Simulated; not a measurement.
# How long does CCSD(T) take for GaSi2H6O2F?

GaSi2H6O2F (SMILES F[SiH2]O[SiH2][O][GaH2]) has 12 atoms, and is taken here as neutral and with spin multiplicity 1. A run at the CCSD(T)/def2-SVP level (140 basis functions) took 13 s, on 2 threads of an Intel Xeon 6975P-C (Granite Rapids). Every run below took under a minute.

Neighbour distances include: Ga–O 1.83 Å, Si–F 1.68 Å, Si–O 1.63 to 1.70 Å, Ga–H 1.56 Å. Single points, computed with an electronic-structure code. Each run used 2 threads of an Intel Xeon 6975P-C (Granite Rapids).

| Method | Basis | Energy (hartree) | Correlation energy (hartree) | Wall time | Notes |
| --- | --- | --- | --- | --- | --- |
| MP2 | def2-TZVPP (309 functions) | −2755.35571 | −1.19151 | 9.0 s | 22 frozen orbitals |
| CCSD(T) | def2-SVP (140 functions) | −2754.39160 | −1.01541 | 13 s | 22 frozen orbitals |

No ratio is drawn from the two times, since the runs differ in settings.

Another geometry was used too. Neighbour distances include: Ga–O 1.75 Å, Si–F 1.60 Å, Si–O 1.60 to 1.64 Å, Ga–H 1.55 Å. Single point, computed with an electronic-structure code. Settings: def2-SVP (140 functions); no search from other starts. r²SCAN-D4 took 1.6 s on 2 threads of an Intel Xeon 6975P-C (Granite Rapids). Result: energy −2757.13140 hartree, HOMO–LUMO gap 5.14 eV.

The CCSD(T)/def2-SVP run was launched with `dft run input.yaml --threads 2 --pin off --max-ram 6090MiB --events-out events.jsonl --progress --plain --runs-dir runs`.

Times are wall-clock times, each measured once on a host shared with other jobs, which makes it rough. The program was a development build of December 2026, and later builds may differ in speed. Unless noted, its times include a search for a lower state from other starts. The results hold for the settings shown, and need not be converged.
